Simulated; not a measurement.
# How long does HSE06 take for LiGa64O96?

The system is a supercell of composition LiGa64O96. A run at the HSE06 level (161 atoms, 1×1×1 k mesh) finished in 1.8 min, on one NVIDIA H100 GPU and 4 threads of an AMD EPYC 7R13 (Zen 3), building on an earlier run. Every run below took under five minutes.

Cell: 161 atoms, edges of 12.456, 12.333 and 11.754 Å, angles of 90°, 103.7° and 90°, 10.90 Å³ per atom. Single points with forces, run with an electronic-structure code. Settings: spin-polarised; total moment held. Each one ran with one NVIDIA H100 GPU and 4 threads of an AMD EPYC 7R13 (Zen 3).
- PBE (plane waves to 420 eV with PAW (an earlier set); 2×2×2 shifted mesh; started from an earlier run; also populations, field gradients and analysis of states): 50 s; no gap, largest force 0.036 eV/Å, net moment 1.00 μB
- r²SCAN (plane waves to 500 eV with PAW (an earlier set); 1×1×1 mesh): 12 s; gap 0.03 eV, largest force 0.223 eV/Å, net moment 1.00 μB
- HSE06 (plane waves to 420 eV with PAW (an earlier set); 1×1×1 mesh; started from an earlier run; also populations, field gradients and analysis of states): 1.8 min; gap 0.16 eV, largest force 0.283 eV/Å, net moment 1.00 μB

No ratio to PBE is drawn for r²SCAN or HSE06, since the runs differ in settings. At one k point in this cell, the results of HSE06 may be off.

Each time is the wall time of a single run on a shared host, where other jobs can slow it. Other jobs may have used the GPU too. The times of the program are those of a development build of December 2026. With spin, its times can include a search for a lower state. Gaps lie between the cell's highest filled and lowest empty level on the k mesh. Results belong to these settings; their convergence is not shown here.
